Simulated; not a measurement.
# What PBE and HSE06 cost for Bi2O3

The system is a crystal of composition Bi2O3. A run at the HSE06 level (15 atoms, 4×4×2 k mesh) finished in 2.2 min, on one NVIDIA H100 GPU and 2 threads of an AMD EPYC 7R13 (Zen 3).

Cell: 15 atoms, space group Cm, edges of 4.015, 3.627 and 19.371 Å, angles of 90°, 91.2° and 116.8°, 16.78 Å³ per atom. Single points with forces, stress and bands on a path, run with an electronic-structure code. Settings: no spin polarisation. Hardware for each run: one NVIDIA H100 GPU and 2 threads of an AMD EPYC 7R13 (Zen 3).

| Method | Basis | k mesh | Gap (eV) | Pressure (GPa) | Largest force (eV/Å) | Wall time | Notes |
| --- | --- | --- | --- | --- | --- | --- | --- |
| PBE | PAW, 420 eV | 8×8×2 | 0.97 | 5.0 | 0.359 | 25 s |  |
| r²SCAN | PAW, 500 eV | 8×8×2 | 1.18 | 1.3 | 0.033 | 18 s |  |
| HSE06 | PAW, 420 eV | 4×4×2 | 1.76 | 0.3 | 0.355 | 2.2 min | also fields on a grid |
| PBE0 | PAW, 420 eV | 4×4×2 | 2.45 | 0.3 | 0.362 | 3.5 min |  |

No ratio to PBE is drawn for r²SCAN, HSE06 or PBE0, since the runs differ in settings.

Starting cell: 15 atoms, edges of 3.962, 3.720 and 20.188 Å, angles of 90.2°, 94.8° and 117.4°, 17.54 Å³ per atom. Relaxation of cell and atoms, run with an electronic-structure code. Further output: fields on a grid. Settings: plane waves to 500 eV with PAW; a 6×8×2 k mesh; no spin polarisation. r²SCAN+rVV10 took 3.5 min on one NVIDIA H100 GPU and 2 threads of an AMD EPYC 7R13 (Zen 3). Result: relaxed volume 16.78 Å³/atom, gap 1.17 eV.

Times are wall-clock times, each measured once on a host shared with other jobs, which makes it rough. Other jobs may have used the GPU too. The program was a development build of December 2026, and later builds may differ in speed. Gaps are read on the k mesh, which can miss the band edges. The results hold for the settings shown, and need not be converged.
